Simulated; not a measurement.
# The cost of calculations on SbHF

SbHF has 3 atoms, and is taken here with a charge of +1 and with spin multiplicity 1. A run at the CCSD(T)/def2-TZVPP level (95 basis functions) finished in 18 s, on 1 thread of an Arm Neoverse V1.

Neighbour distances: Sb–F 1.92 Å, Sb–H 1.72 Å. Single points, run with an electronic-structure code.

| Method | Basis | Energy (hartree) | Correlation energy (hartree) | Wall time | Hardware | Notes |
| --- | --- | --- | --- | --- | --- | --- |
| PBE | STO-3G (33 functions) | −6351.44575 | – | 1.3 s | 1 thread, Arm Neoverse V2 |  |
| revPBE | STO-3G (33 functions) | −6351.78655 | – | 1.5 s | 1 thread, Arm Neoverse V2 |  |
| r²SCAN | STO-3G (33 functions) | −6352.31659 | – | 4.2 s | 1 thread, Arm Neoverse V2 |  |
| HF | STO-3G (33 functions) | −6349.72123 | – | 0.26 s | 1 thread, Arm Neoverse V2 |  |
| B3LYP | STO-3G (33 functions) | −6352.14295 | – | 1.6 s | 1 thread, Arm Neoverse V2 |  |
| HSE06 | STO-3G (33 functions) | −6351.80804 | – | 1.7 s | 1 thread, Arm Neoverse V2 |  |
| PBE0 | STO-3G (33 functions) | −6351.78792 | – | 1.3 s | 1 thread, Arm Neoverse V2 |  |
| B2PLYP | STO-3G (33 functions) | −6351.57288 | – | 1.9 s | 1 thread, Arm Neoverse V2 | 19 frozen orbitals |
| MP2 | STO-3G (33 functions) | −6349.78727 | −0.06604 | 0.46 s | 1 thread, Arm Neoverse V2 | 19 frozen orbitals |
| RPA@PBE | STO-3G (33 functions) | −6349.87419 | −0.18761 | 1.8 s | 1 thread, Arm Neoverse V2 | 19 frozen orbitals |
| CCSD(T) | STO-3G (33 functions) | −6349.81880 | −0.09758 | 0.38 s | 1 thread, Arm Neoverse V2 | 19 frozen orbitals |
| CCSD(T) | def2-TZVPP (95 functions) | −339.61026 | −0.58621 | 18 s | 1 thread, Arm Neoverse V1 | 5 frozen orbitals; core potential |
| CCSDT | STO-3G (33 functions) | −6349.82073 | −0.09950 | 0.62 s | 1 thread, Arm Neoverse V2 | 19 frozen orbitals |
| CCSDT(Q) | STO-3G (33 functions) | −6349.82295 | −0.10172 | 0.82 s | 1 thread, Arm Neoverse V2 | 19 frozen orbitals |
| CCSDTQ | STO-3G (33 functions) | −6349.82144 | −0.10021 | 22 s | 1 thread, Arm Neoverse V2 | 19 frozen orbitals |
| full CI | STO-3G (33 functions) | −6349.82132 | – | 0.72 s | 1 thread, Arm Neoverse V2 | 19 frozen orbitals |

At the same numerical settings on the same kind of machine, PBE0/STO-3G took about as long as PBE/STO-3G, B2PLYP/STO-3G about 1.4 times as long and RPA@PBE/STO-3G about 1.4 times as long. No ratio to PBE/STO-3G is drawn for some of the others, because of different hardware or settings or a very short run. CCSDTQ/STO-3G lies 2.64 millihartree below CCSD(T)/STO-3G.

The CCSD(T)/def2-TZVPP run was launched with `dft run molecule.yaml --threads 1 --pin off --max-ram 2610MiB --events-out events.jsonl --progress --plain --runs-dir runs`.

Each time is the wall time of a single run on a shared host, where other jobs can slow it. The times of the program are those of a development build of December 2026. Unless noted, its times include a search for a lower state from other starts. Results belong to these settings; their convergence is not shown here.
